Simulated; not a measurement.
# How long does r²SCAN take for C2H5B?

C2H5B (SMILES [BH2-]1[CH]C1) has 8 atoms, and is taken here with a charge of −1 and with spin multiplicity 2. A run at the r²SCAN-D4/def2-SVPD level (100 basis functions) needed 6.1 s, on 2 threads of an Intel Xeon at 2.5 GHz (Skylake/Cascade Lake). Every run below took under ten seconds.

Neighbour distances: C–C 1.47 Å, B–C 1.56 to 1.66 Å, C–H 1.09 to 1.10 Å, B–H 1.21 to 1.22 Å. Single points, run with an electronic-structure code. Settings: unrestricted. Each run used 2 threads of an Intel Xeon at 2.5 GHz (Skylake/Cascade Lake).

| Method | Basis | Energy (hartree) | Wall time | Notes |
| --- | --- | --- | --- | --- |
| r²SCAN-D4 | def2-SVPD (100 functions) | −103.84954 | 6.1 s | no search from other starts |
| HF | STO-3G (20 functions) | −101.86373 | 0.78 s |  |

No ratio is drawn from the two times, since the runs differ in settings.

The r²SCAN-D4/def2-SVPD run was launched with `dft run input.yaml --threads 2 --pin off --max-ram 4350MiB --events-out events.jsonl --progress --plain --runs-dir runs`.

Each time is the wall time of a single run on a shared host, where other jobs can slow it. The program was a development build of December 2026, and later builds may differ in speed. Unless noted, its times include a search for a lower state from other starts. The results hold for the settings shown, and need not be converged.
